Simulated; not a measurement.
# The cost of calculations on CO3Sn

CO3Sn (SMILES [O-][C]12[O][Sn]1=[O+]2) has 5 atoms, and is taken here as neutral and with spin multiplicity 1. A run at the MP2/def2-TZVPP level (174 basis functions) needed 7.2 s, on 1 thread of an Arm Neoverse V1. Every run below took under a minute.

Neighbour distances: Sn–O 2.07 Å, Sn–C 2.53 Å, C–O 1.20 to 1.36 Å. Single points, run with an electronic-structure code. Settings: core potential. Hardware for each run: 1 thread of an Arm Neoverse V1.

| Method | Basis | Energy (hartree) | Correlation energy (hartree) | HOMO–LUMO gap (eV) | Dipole (D) | Wall time | Notes |
| --- | --- | --- | --- | --- | --- | --- | --- |
| PBE0 | def2-TZVPD (213 functions) | −477.98354 | – | 4.49 | 7.42 | 14 s | also forces |
| MP2 | def2-TZVPP (174 functions) | −477.11934 | −1.14246 | – | – | 7.2 s | 8 frozen orbitals |
| CCSD(T) | def2-SVP (82 functions) | −476.42781 | −0.78847 | – | – | 6.3 s | 8 frozen orbitals |

No ratio to PBE0/def2-TZVPD is drawn for MP2/def2-TZVPP or CCSD(T)/def2-SVP, since the runs differ in settings.

Another geometry was used too. Neighbour distances: Sn–O 2.10 Å, Sn–C 2.56 Å, C–O 1.18 to 1.35 Å. Single point, computed with an electronic-structure code. Settings: def2-SVP (82 functions); no search from other starts; core potential. r²SCAN-D4 took 2.8 s on 1 thread of an Arm Neoverse V1. Result: energy −477.88102 hartree, HOMO–LUMO gap 2.51 eV.

The MP2/def2-TZVPP run was launched with `dft run input.yaml --threads 1 --pin off --max-ram 2610MiB --events-out events.jsonl --progress --plain --runs-dir runs`.

Each time is the wall time of a single run on a shared host, where other jobs can slow it. The times of the program are those of a development build of December 2026. Unless noted, its times include a search for a lower state from other starts. The results hold for the settings shown, and need not be converged.
